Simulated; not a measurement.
# How long does B3LYP take for S?

The system is a periodic cell of composition S. A run at the B3LYP level (24 atoms, 4×2×2 k mesh) needed 38 s, on one NVIDIA H100 GPU and 2 threads of an AMD EPYC 7R13 (Zen 3). Every run below took under a minute.

Starting cell: 24 atoms, space group Pnnm, edges of 4.811, 9.269 and 14.909 Å, angles of 90°, 27.70 Å³ per atom. Relaxations of cell and atoms, computed with an electronic-structure code. Settings: a 6×3×2 k mesh; no spin polarisation. Each run used one NVIDIA H100 GPU and 2 threads of an AMD EPYC 7R13 (Zen 3).

| Method | Basis | Relaxed volume (Å³/atom) | Gap (eV) | Wall time |
| --- | --- | --- | --- | --- |
| LDA | PAW (an earlier set), 420 eV | 22.78 | 1.49 | 20 s |
| PBE | PAW (an earlier set), 420 eV | 36.14 | 2.45 | 30 s |
| r²SCAN | PAW (an earlier set), 500 eV | 28.05 | 2.46 | 12 s |

No ratio to PBE is drawn for r²SCAN, since the runs differ in settings. A busy host probably lengthened the run of r²SCAN.

Another cell: 24 atoms, space group Pnnm, edges of 5.548, 9.775 and 15.996 Å, angles of 90°, 36.14 Å³ per atom. Single points with forces and stress, run with an electronic-structure code. Settings: plane waves to 420 eV with PAW (an earlier set); a 4×2×2 k mesh; no spin polarisation. Hardware for each run: one NVIDIA H100 GPU and 2 threads of an AMD EPYC 7R13 (Zen 3).

| Method | Gap (eV) | Pressure (GPa) | Largest force (eV/Å) | Wall time |
| --- | --- | --- | --- | --- |
| B3LYP | 3.88 | 0.1 | 0.040 | 38 s |
| HSE06 | 3.52 | −1.4 | 0.460 | 44 s |

No cost ratio is given, because of a GPU on a shared host. A busy host probably lengthened the run of HSE06.

Times are wall-clock times, each measured once on a host shared with other jobs, which makes it rough. Other jobs may have used the GPU too. The program was a development build of December 2026, and later builds may differ in speed. Gaps are read on the k mesh, which can miss the band edges. Results belong to these settings; their convergence is not shown here.
